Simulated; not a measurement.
# What PBE and PBE0 cost for C20H60Si9

C20H60Si9 (SMILES C[Si](C)(C)[Si](C)(C)[Si](C)(C)[Si](C)(C)[Si](C)(C)[Si](C)(C)[Si](C)(C)[Si](C)(C)[Si](C)(C)C) has 89 atoms, and is taken here as neutral and with spin multiplicity 1. A run at the PBE0-D4/def2-TZVP level (1313 basis functions) finished in 15 s, on one NVIDIA H100 GPU and 4 threads of an AMD EPYC 7R13 (Zen 3), building on an earlier run. Every run below took under a minute.

Neighbour distances: Si–Si 2.36 to 2.37 Å, Si–C 1.90 to 1.92 Å, C–H 1.11 Å. Single points, computed with an electronic-structure code. Settings: def2-TZVP (1313 functions); no search from other starts; density fitting; started from an earlier run. Each run used one NVIDIA H100 GPU and 4 threads of an AMD EPYC 7R13 (Zen 3).
- PBE-D4: 8.0 s; energy −3401.93759 hartree, HOMO–LUMO gap 4.19 eV
- r²SCAN-D4: 10 s; energy −3403.64158 hartree, HOMO–LUMO gap 4.52 eV
- PBE0-D4 (also forces): 15 s; energy −3402.35309 hartree, HOMO–LUMO gap 5.90 eV, dipole 0.18 D

No ratio to PBE-D4 is drawn for r²SCAN-D4 or PBE0-D4, because of different settings or a start from an earlier run.

The PBE0-D4 run was launched with `dft run in.yaml --threads 4 --pin off --events-out ev --progress --plain --max-ram 46080MiB --backend cuda --devices 0, --max-vram 37GiB`.

Times are wall-clock times, each measured once on a shared host, where other jobs can slow it. Other jobs may have used the GPU too. The program was a development build of December 2026, and later builds may differ in speed. Results belong to these settings; their convergence is not shown here.
